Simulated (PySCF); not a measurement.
C6H14AlN at 2 levels of theory: results, times and hardware

C6H14AlN (SMILES CC#[C][AlH2-][N+](C)(C)C) has 22 atoms, and is taken here as neutral and with spin multiplicity 1. An NMR calculation at the PBE0/pcSseg-1 level (213 basis functions) needed 52 s in PySCF, on 1 thread of an Intel Xeon Platinum 8259CL (Cascade Lake). Every run below took under five minutes.

Neighbour distances include: Al–N 2.07 Å, Al–C 1.94 Å, C–N 1.47 Å, C–C 1.23 to 1.45 Å. NMR calculations, run with PySCF 2.14.0 (with in-house routines). Settings: pcSseg-1 (213 functions); density fitting. Hardware for each run: 1 thread of an Intel Xeon Platinum 8259CL (Cascade Lake).

Method  Mean C shielding (ppm)  Mean H shielding (ppm)  HOMO–LUMO gap (eV)  Wall time  Notes
KT2     126.0                   28.58                   5.02                77 s
PBE0    124.8                   28.76                   7.16                52 s       also field gradients

No ratio is drawn from the two times, since the runs differ in settings.

Times are wall-clock times, each measured once on a host shared with other jobs, which makes it rough. The results hold for the settings shown, and need not be converged.
